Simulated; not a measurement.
# Timings for C3H5NO2: r²SCAN and LC-ωPBE

C3H5NO2 has 11 atoms, and is taken here with a charge of −1 and with spin multiplicity 2. A run at the LC-ωPBE/aug-cc-pVDZ level (183 basis functions) took 15 s, on 4 threads of an Arm Neoverse V1. Every run below took under a minute.

Neighbour distances include: C–O 1.19 to 1.39 Å, C–N 1.38 Å, C–C 1.33 Å, N–H 1.01 Å. Single points with forces, computed with an electronic-structure code. Each run used 4 threads of an Arm Neoverse V1.
- r²SCAN-D3(BJ) (STO-3G, 35 functions; restricted open-shell): 2.9 s; energy −317.88255 hartree
- LC-ωPBE (aug-cc-pVDZ, 183 functions; unrestricted): 15 s; energy −322.32536 hartree

No cost ratio is given, since the runs differ in settings.

The LC-ωPBE/aug-cc-pVDZ run was launched with `dft run in.yaml --threads 4 --pin off --events-out ev --progress --plain --max-ram 10444MiB`.

Each time is the wall time of a single run on a shared host, where other jobs can slow it. The program was a development build of December 2026, and later builds may differ in speed. Unless noted, its times include a search for a lower state from other starts. The results hold for the settings shown, and need not be converged.
